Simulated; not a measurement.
# How long does B3LYP take for WH4O2F2?

WH4O2F2 has 9 atoms, and is taken here as neutral and with spin multiplicity 1. A geometry optimisation at the B3LYP-D4/def2-SVP level (108 basis functions) needed 1.9 min, on 2 threads of an Arm Neoverse V1. Every run below took under five minutes.

Neighbour distances at the start: W–F 1.85 to 1.88 Å, W–O 1.87 to 1.91 Å, W–H 1.68 to 1.70 Å, O–H 0.96 Å. Geometry optimisation, computed with an electronic-structure code. Settings: def2-SVP (108 functions); core potential. BHLYP took 22 s on 2 threads of an Arm Neoverse V1. Result: energy −419.15177 hartree, dipole 2.46 D.

Neighbour distances at the start: W–F 1.85 Å, W–O 1.94 Å, W–H 1.72 Å, O–H 1.01 Å. Geometry optimisation, run with an electronic-structure code. Settings: def2-SVP (108 functions); core potential. B3LYP-D4 took 1.9 min on 2 threads of an Arm Neoverse V1. Result: energy −419.51687 hartree, dipole 3.36 D.

The B3LYP-D4 run was launched with `dft run input.yaml --threads 2 --pin off --max-ram 3072MiB --backend cpu --events-out ev --progress --plain --runs-dir out`.

Times are wall-clock times, each measured once on a shared host, where other jobs can slow it. The program was a development build of December 2026, and later builds may differ in speed. Unless noted, its times include a search for a lower state from other starts. The results hold for the settings shown, and need not be converged.
